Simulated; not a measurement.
# What PBE and PBE0 cost for C5H15N3W

C5H15N3W has 24 atoms, and is taken here as neutral and with spin multiplicity 3, which need not be its ground state. A run at the PBE0-D4/def2-TZVP level (378 basis functions) took 5.6 min, on 4 threads of an Arm Neoverse V1. Every run below took under ten minutes.

Neighbour distances include: W–N 1.98 Å, W–C 1.76 Å, C–C 1.49 to 1.55 Å, N–H 1.02 to 1.03 Å. Single points, run with an electronic-structure code. Settings: def2-TZVP (378 functions); unrestricted; no search from other starts; core potential. Each run used 4 threads of an Arm Neoverse V1.

| Method | Energy (hartree) | Wall time | Notes |
| --- | --- | --- | --- |
| PBE-D4 | −430.58387 | 48 s | started from an earlier run |
| r²SCAN-D4 | −430.82454 | 3.0 min | started from an earlier run |
| PBE0-D4 | −430.56147 | 5.6 min |  |

No ratio to PBE-D4 is drawn for r²SCAN-D4 or PBE0-D4, because of different settings or a start from an earlier run.

The PBE0-D4 run was launched with `dft run in.yaml --threads 4 --pin off --events-out ev --progress --plain --max-ram 6963MiB`.

Times are wall-clock times, each measured once on a host shared with other jobs, which makes it rough. The program was a development build of December 2026, and later builds may differ in speed. The results hold for the settings shown, and need not be converged.
